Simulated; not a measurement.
The cost of calculations on ZnSiNH2Cl

ZnSiNH2Cl has 6 atoms, and is taken here as neutral and with spin multiplicity 1. A run at the r²SCAN-D4/def2-SVP level (91 basis functions) needed 2.2 s, on 2 threads of an Arm Neoverse V2.

Neighbour distances include: Zn–Cl 2.53 Å, Zn–Si 2.76 Å, Zn–N 1.99 Å, Si–Cl 2.24 Å. Single points, computed with an electronic-structure code. Each run used 2 threads of an Arm Neoverse V2.

Method     Basis                    Energy (hartree)  HOMO–LUMO gap (eV)  Wall time  Notes
r²SCAN-D4  def2-SVP (91 functions)  −2584.39886       3.95                2.2 s      no search from other starts
HF         STO-3G (43 functions)    −2552.21546       –                   0.70 s

No ratio is drawn from the two times, since the runs differ in settings.

The r²SCAN-D4/def2-SVP run was launched with:
    dft run input.yaml --threads 2 --pin off --max-ram 4350MiB --events-out events.jsonl --progress --plain --runs-dir runs

Each time is the wall time of a single run on a host shared with other jobs, which makes it rough. The program was a development build of December 2026, and later builds may differ in speed. Unless noted, its times include a search for a lower state from other starts. The results hold for the settings shown, and need not be converged.
